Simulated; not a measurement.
The cost of calculations on CH2Ge3

CH2Ge3 (SMILES [CH]1=[Ge]2[GeH]=[Ge]12) has 6 atoms, and is taken here as neutral and with spin multiplicity 1. A run at the CCSD(T)/def2-SVP level (120 basis functions) finished in 19 s, on 2 threads of an Arm Neoverse V2. Every run below took under a minute.

Neighbour distances: Ge–Ge 2.56 to 2.58 Å, Ge–C 1.86 Å, Ge–H 1.60 Å, C–H 1.09 Å. Single points, computed with an electronic-structure code. Each run used 2 threads of an Arm Neoverse V2.

Method   Basis                       Energy (hartree)  Correlation energy (hartree)  HOMO–LUMO gap (eV)  Dipole (D)  Wall time  Notes
PBE0     def2-TZVPD (217 functions)  −6269.46445       –                             3.53                1.14        10 s       also forces
MP2      def2-TZVPP (203 functions)  −6265.96950       −0.89042                      –                   –           7.8 s      28 frozen orbitals
CCSD(T)  def2-SVP (120 functions)    −6265.06770       −0.82609                      –                   –           19 s       28 frozen orbitals

No ratio to PBE0/def2-TZVPD is drawn for MP2/def2-TZVPP or CCSD(T)/def2-SVP, since the runs differ in settings.

Another geometry was used too. Neighbour distances: Ge–Ge 2.60 to 2.64 Å, Ge–C 1.87 Å, Ge–H 1.64 Å, C–H 1.08 Å. Single point, computed with an electronic-structure code. Settings: def2-SVP (120 functions); no search from other starts. r²SCAN-D4 took 2.3 s on 2 threads of an Arm Neoverse V2. Result: energy −6269.43118 hartree.

The CCSD(T)/def2-SVP run was launched with:
    dft run input.yaml --threads 2 --pin off --max-ram 4350MiB --events-out events.jsonl --progress --plain --runs-dir runs

Times are wall-clock times, each measured once on a host shared with other jobs, which makes it rough. The program was a development build of December 2026, and later builds may differ in speed. Unless noted, its times include a search for a lower state from other starts. Results belong to these settings; their convergence is not shown here.
